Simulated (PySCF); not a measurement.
# Timings for GeH5: PBE, PBE-QIDH and more

GeH5 has 6 atoms, and is taken here as neutral and with spin multiplicity 2. A run at the PBE-QIDH/def2-TZVPP level (118 basis functions) needed 1.9 min in PySCF, on 1 thread of an Intel Xeon at 2.5 GHz (Skylake/Cascade Lake).

Neighbour distances: Ge–H 1.54 Å, H–H 0.75 Å. No bond of normal length joins GeH3 and H2, which come within 3.23 Å. The geometry comes from a search for a transition state. Single points, run with PySCF 2.14.0. Settings: def2-TZVPP (118 functions); unrestricted; density fitting. Hardware for each run: 1 thread of an Intel Xeon at 2.5 GHz (Skylake/Cascade Lake).

| Method | Energy (hartree) | Dipole (D) | Wall time | Notes |
| --- | --- | --- | --- | --- |
| PBE-D4 | −2079.59009 | 0.06 | 18 s |  |
| SVWN5 | −2076.69687 | 0.04 | 13 s |  |
| r²SCAN-D4 | −2079.90787 | 0.04 | 33 s |  |
| B3LYP-D4 | −2079.98182 | 0.10 | 20 s |  |
| PBE0-D4 | −2079.65075 | 0.05 | 2.2 min |  |
| ωB97M-V | −2079.77701 | 0.10 | 87 s |  |
| PBE-QIDH | −2079.27062 | – | 1.9 min | 14 frozen orbitals |

With matching settings and hardware, r²SCAN-D4 took about 1.8 times as long as PBE-D4, ωB97M-V about 4.7 times and PBE-QIDH about 6.1 times.

The PBE-QIDH run was launched with `python input.py`.

Times are wall-clock times, each measured once on a shared host, where other jobs can slow it. The results hold for the settings shown, and need not be converged.
